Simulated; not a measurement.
The cost of calculations on SnSi2NH7O

SnSi2NH7O (SMILES [OH][Sn][N]([SiH3])[SiH3]) has 12 atoms, and is taken here as neutral and with spin multiplicity 1. A run at the CCSD(T)/def2-TZVPP level (294 basis functions) took 11 min, on 4 threads of an Arm Neoverse V1.

Neighbour distances include: Sn–O 1.97 Å, Sn–N 2.08 Å, Si–N 1.73 Å, Si–H 1.49 Å. Single points, computed with an electronic-structure code. Settings: core potential. Each run used 4 threads of an Arm Neoverse V1.

Method     Basis                       Energy (hartree)  Correlation energy (hartree)  HOMO–LUMO gap (eV)  Dipole (D)  Wall time  Notes
LDA        def2-TZVPP (294 functions)  −923.94976        –                             3.46                –           2.5 s
BLYP-D4    def2-TZVPP (294 functions)  −927.57433        –                             3.50                –           4.0 s
B97M-V     def2-TZVPP (294 functions)  −927.45662        –                             3.91                –           17 s
r²SCAN-D4  def2-TZVPP (294 functions)  −927.59946        –                             3.92                0.87        10 s       also forces
BHLYP-D4   def2-TZVPP (294 functions)  −927.51713        –                             7.15                –           7.0 s
HSE06-D4   def2-TZVPP (294 functions)  −927.23449        –                             4.70                –           9.5 s
PBE0-D4    def2-TZVPP (294 functions)  −927.25644        –                             5.46                –           8.5 s
PBE-QIDH   def2-TZVPP (294 functions)  −926.86480        –                             –                   –           15 s       16 frozen orbitals
MP2        def2-QZVPP (546 functions)  −926.09092        −1.28988                      –                   –           64 s       16 frozen orbitals
RPA@PBE    def2-TZVPP (294 functions)  −926.32799        −1.63951                      –                   –           20 s       16 frozen orbitals
CCSD(T)    def2-TZVPP (294 functions)  −925.86773        −1.09437                      –                   –           11 min     16 frozen orbitals

With matching settings and hardware, PBE-QIDH/def2-TZVPP took about 6.1 times as long as LDA/def2-TZVPP, RPA@PBE/def2-TZVPP about 7.9 times and CCSD(T)/def2-TZVPP about 270 times. No ratio to LDA/def2-TZVPP is drawn for r²SCAN-D4/def2-TZVPP or MP2/def2-QZVPP, since the runs differ in settings.

The CCSD(T)/def2-TZVPP run was launched with:
    dft run in.yaml --threads 4 --pin off --events-out ev --progress --plain --max-ram 11315MiB

Times are wall-clock times, each measured once on a host shared with other jobs, which makes it rough. The program was a development build of December 2026, and later builds may differ in speed. Unless noted, its times include a search for a lower state from other starts. Results belong to these settings; their convergence is not shown here.
